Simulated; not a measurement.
# C2H6FNOS: results and run times by method

C2H6FNOS (SMILES CSC(N)(O)F) has 12 atoms, and is taken here as neutral and with spin multiplicity 1. A run at the CCSD(T)/def2-TZVPP level (281 basis functions) took 6.9 min, on 4 threads of an Arm Neoverse V2.

Neighbour distances include: C–S 1.80 to 1.82 Å, C–F 1.38 Å, C–O 1.37 Å, C–N 1.42 Å. Single points, run with an electronic-structure code. Each one ran with 4 threads of an Arm Neoverse V2.

| Method | Basis | Energy (hartree) | Correlation energy (hartree) | HOMO–LUMO gap (eV) | Dipole (D) | Wall time | Notes |
| --- | --- | --- | --- | --- | --- | --- | --- |
| BLYP-D4 | def2-TZVPP (281 functions) | −707.92625 | – | 5.04 | – | 2.6 s |  |
| revPBE-D4 | def2-TZVPP (281 functions) | −707.84671 | – | 5.14 | – | 2.5 s |  |
| B97M-V | def2-TZVPP (281 functions) | −707.81954 | – | 5.73 | – | 11 s |  |
| r²SCAN-D4 | def2-TZVPP (281 functions) | −707.81130 | – | 5.71 | 0.85 | 6.5 s | also forces |
| CAM-B3LYP-D4 | def2-TZVPP (281 functions) | −707.89453 | – | 9.70 | – | 4.5 s |  |
| HSE06-D4 | def2-TZVPP (281 functions) | −707.50519 | – | 6.57 | – | 4.2 s |  |
| PBE0-D4 | def2-TZVPP (281 functions) | −707.52775 | – | 7.36 | – | 3.7 s |  |
| PBE-QIDH | def2-TZVPP (281 functions) | −707.39328 | – | – | – | 8.0 s | 10 frozen orbitals |
| MP2 | def2-QZVPP (535 functions) | −706.99898 | −1.31674 | – | – | 34 s | 10 frozen orbitals |
| RPA@PBE | def2-TZVPP (281 functions) | −707.50511 | −1.92068 | – | – | 7.5 s | 10 frozen orbitals |
| CCSD(T) | def2-TZVPP (281 functions) | −706.96282 | −1.30583 | – | – | 6.9 min | 10 frozen orbitals |

At the same numerical settings on the same kind of machine, PBE-QIDH/def2-TZVPP took about 3.1 times as long as BLYP-D4/def2-TZVPP, RPA@PBE/def2-TZVPP about 2.9 times and CCSD(T)/def2-TZVPP about 160 times. No ratio to BLYP-D4/def2-TZVPP is drawn for r²SCAN-D4/def2-TZVPP or MP2/def2-QZVPP, since the runs differ in settings.

The CCSD(T)/def2-TZVPP run was launched with `dft run in.yaml --threads 4 --pin off --events-out ev --progress --plain --max-ram 10444MiB`.

Times are wall-clock times, each measured once on a shared host, where other jobs can slow it. The times of the program are those of a development build of December 2026. Unless noted, its times include a search for a lower state from other starts. Results belong to these settings; their convergence is not shown here.
